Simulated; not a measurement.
# C2H6BO3: results and run times by method

C2H6BO3 has 12 atoms, and is taken here as neutral and with spin multiplicity 2. A run at the CCSD(T)/def2-SVP level (114 basis functions) took 23 s, on 8 threads of an Arm Neoverse V2. Every run below took under a minute.

Neighbour distances: C–O 1.41 Å, B–O 1.35 to 1.37 Å, C–H 1.10 Å. Single points, computed with an electronic-structure code. Settings: def2-SVP (114 functions); unrestricted. Each run used 8 threads of an Arm Neoverse V2.

| Method | Energy (hartree) | Correlation energy (hartree) | Wall time | Notes |
| --- | --- | --- | --- | --- |
| BLYP | −330.04862 | – | 2.4 s |  |
| SVWN5 | −327.51262 | – | 1.9 s |  |
| r²SCAN | −329.96737 | – | 4.2 s |  |
| HF | −328.34387 | – | 1.6 s |  |
| B3LYP | −330.15327 | – | 2.2 s |  |
| PBE0-D4 | −329.78335 | – | 2.1 s |  |
| ωB97M-V | −330.02040 | – | 9.3 s |  |
| B2PLYP | −329.82960 | – | 3.6 s | 6 frozen orbitals |
| MP2 | −329.20323 | −0.85936 | 1.4 s | 6 frozen orbitals |
| RPA@PBE | −329.66795 | −1.39562 | 4.2 s | 6 frozen orbitals |
| CCSD(T) | −329.28143 | −0.93756 | 23 s | 6 frozen orbitals |

No ratio to BLYP is drawn for the higher levels, because of different settings or searches for a lower state. MP2 gives 92 % of the correlation energy of CCSD(T).

The CCSD(T) run was launched with `dft run input.yaml --threads 8 --pin off --max-ram 17400MiB --events-out events.jsonl --progress --plain --runs-dir runs`.

Times are wall-clock times, each measured once on a shared host, where other jobs can slow it. The times of the program are those of a development build of December 2026. Unless noted, its times include a search for a lower state from other starts. The results hold for the settings shown, and need not be converged.
